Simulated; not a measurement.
# How long does r²SCAN take for CHLi2N?

CHLi2N has 5 atoms, and is taken here as neutral and with spin multiplicity 1. A run at the r²SCAN-D4/def2-SVP level (51 basis functions) finished in 0.87 s, on 1 thread of an Intel Xeon Platinum 8581C (Emerald Rapids). Every run below took under ten seconds.

Neighbour distances: C–N 1.17 Å, Li–N 1.78 to 2.10 Å, Li–C 2.05 to 2.20 Å, Li–H 1.40 Å. Single points, computed with an electronic-structure code. Each one ran with 1 thread of an Intel Xeon Platinum 8581C (Emerald Rapids).
- r²SCAN-D4 (def2-SVP, 51 functions; no search from other starts): 0.87 s; energy −108.31317 hartree
- HF (STO-3G, 21 functions): 0.08 s; energy −106.39185 hartree

No cost ratio is given, since the runs differ in settings.

The r²SCAN-D4/def2-SVP run was launched with `dft run input.yaml --threads 1 --pin off --max-ram 2610MiB --events-out events.jsonl --progress --plain --runs-dir runs`.

Times are wall-clock times, each measured once on a host shared with other jobs, which makes it rough. The program was a development build of December 2026, and later builds may differ in speed. Unless noted, its times include a search for a lower state from other starts. Results belong to these settings; their convergence is not shown here.
